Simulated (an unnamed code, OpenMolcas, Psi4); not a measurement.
# AlH2F: results and run times by method

AlH2F has 4 atoms, and is taken here with a charge of +1 and with spin multiplicity 2. A run at the CCSDT(Q)/cc-pVDZ level (42 basis functions) needed 18 s in the unnamed code, on 1 thread of an AMD EPYC 7R13 (Zen 3).

Neighbour distances: Al–F 1.65 Å, Al–H 1.58 Å. Single points, run with the unnamed code. Settings: unrestricted.

| Method | Basis | Energy (hartree) | Correlation energy (hartree) | Wall time | Hardware | Notes |
| --- | --- | --- | --- | --- | --- | --- |
| PBE | cc-pVDZ (42 functions) | −342.86972 | – | 3.2 s | 1 thread, AMD EPYC 7R13 (Zen 3) |  |
| revPBE | cc-pVDZ (42 functions) | −343.02187 | – | 3.4 s | 1 thread, AMD EPYC 7R13 (Zen 3) |  |
| r²SCAN | cc-pVDZ (42 functions) | −343.03568 | – | 2.3 s | 1 thread, AMD EPYC 7R13 (Zen 3) |  |
| HF | cc-pVDZ (42 functions) | −342.16810 | – | 0.61 s | 1 thread, AMD EPYC 7R13 (Zen 3) |  |
| B3LYP | cc-pVDZ (42 functions) | −343.12520 | – | 1.1 s | 1 thread, AMD EPYC 7R13 (Zen 3) |  |
| PBE0 | cc-pVDZ (42 functions) | −342.88554 | – | 1.3 s | 1 thread, AMD EPYC 7R13 (Zen 3) |  |
| ωB97M-V | cc-pVDZ (42 functions) | −343.04769 | – | 5.5 s | 1 thread, AMD EPYC 7R13 (Zen 3) |  |
| B2PLYP | cc-pVDZ (42 functions) | −342.90688 | – | 2.1 s | 1 thread, AMD EPYC 7R13 (Zen 3) | 6 frozen orbitals |
| RPA@PBE | cc-pVDZ (42 functions) | −342.56011 | −0.42966 | 3.1 s | 1 thread, AMD EPYC 7R13 (Zen 3) | 6 frozen orbitals |
| RPA@PBE | cc-pVTZ (92 functions) | −342.73455 | −0.55346 | 9.0 s | 1 × NVIDIA H100 + 2 threads, AMD EPYC 7R13 (Zen 3) | 6 frozen orbitals |
| CCSD(T) | cc-pVDZ (42 functions) | −342.43122 | −0.26313 | 3.4 s | 1 thread, AMD EPYC 7R13 (Zen 3) | 6 frozen orbitals |
| CCSDT(Q) | cc-pVDZ (42 functions) | −342.43258 | −0.26448 | 18 s | 1 thread, AMD EPYC 7R13 (Zen 3) | 6 frozen orbitals |

No ratio to PBE/cc-pVDZ is drawn for the higher levels, because of different hardware or settings or searches for a lower state. CCSDT(Q)/cc-pVDZ lies 1.36 millihartree below CCSD(T)/cc-pVDZ. A busy host probably lengthened the runs of r²SCAN/cc-pVDZ and ωB97M-V/cc-pVDZ.

Another geometry was used too. Neighbour distances: Al–F 1.64 Å, Al–H 1.53 Å. Single points, computed with the unnamed code. Settings: STO-3G (16 functions); unrestricted. Each one ran with 1 thread of an Arm Neoverse V1.

| Method | Energy (hartree) | Correlation energy (hartree) | Wall time | Notes |
| --- | --- | --- | --- | --- |
| PBE | −338.57713 | – | 1.4 s |  |
| MP2 | −338.00129 | −0.03422 | 0.18 s | 6 frozen orbitals |
| full CI | −338.03105 | – | 0.62 s | 6 frozen orbitals |

No ratio to PBE is drawn for MP2 or full CI, because of searches for a lower state.

The geometry is the same as just above. Single points, computed with OpenMolcas 26.06. Settings: STO-3G (16 functions). Each run used 1 thread of an Arm Neoverse N1.

| Method | Energy (hartree) | Notes |
| --- | --- | --- |
| PBE | −338.57713 | unrestricted |
| r²SCAN | −338.76982 | unrestricted |
| HF | −337.96707 | unrestricted |
| B3LYP | −338.81775 | unrestricted |
| CCSD(T) | −338.02894 | 6 frozen orbitals; restricted open-shell |

The geometry is the same as just above. Single points, run with Psi4 1.11. Settings: def2-TZVPP (101 functions); unrestricted.

| Method | Energy (hartree) | Correlation energy (hartree) | Notes |
| --- | --- | --- | --- |
| PBE | −342.92977 | – |  |
| TPSS | −343.19619 | – |  |
| CCSD(T) | −342.56359 | −0.33747 | 6 frozen orbitals |

The CCSDT(Q)/cc-pVDZ run was launched with `dft run in.yaml --threads 1 --pin off --events-out ev --progress --plain --max-ram 2816MiB --backend cpu`.

Each time is the wall time of a single run on a shared host, where other jobs can slow it. Other jobs may have used the GPU too. The unnamed code was a development build of December 2026, and later builds may differ in speed. Unless noted, its times include a search for a lower state from other starts. The results hold for the settings shown, and need not be converged.
